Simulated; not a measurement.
# Zr3Bi: results and run times by method

The system is a crystal of composition Zr3Bi. A relaxation of cell and atoms at the r²SCAN level (8 atoms, 6×6×8 k mesh) finished in 2.7 min, on 1 thread of a virtual AMD Turin (Zen 5).

Starting cell: 8 atoms, space group P6_3/mmc, edges of 6.350, 6.350 and 5.274 Å, angles of 90°, 90° and 120°, 23.02 Å³ per atom. Relaxations of cell and atoms, run with an electronic-structure code. Settings: a 6×6×8 k mesh; no spin polarisation.

| Method | Basis | Relaxed volume (Å³/atom) | Gap (eV) | Wall time | Hardware | Notes |
| --- | --- | --- | --- | --- | --- | --- |
| PBE | PAW, 420 eV | 23.14 | none | 94 s | 1 thread, Arm Neoverse V2 |  |
| r²SCAN | PAW, 500 eV | 22.98 | none | 2.7 min | 1 thread, virtual AMD Turin (Zen 5) | also fields on a grid |

No ratio is drawn from the two times, since the runs differ in hardware and settings.

The r²SCAN run was launched with `dft run input.yaml --threads 1 --pin off --max-ram 3072MiB --backend cpu --events-out ev --progress --plain --runs-dir out`.

Times are wall-clock times, each measured once on a shared host, where other jobs can slow it. The times of the program are those of a development build of December 2026. Results belong to these settings; their convergence is not shown here.
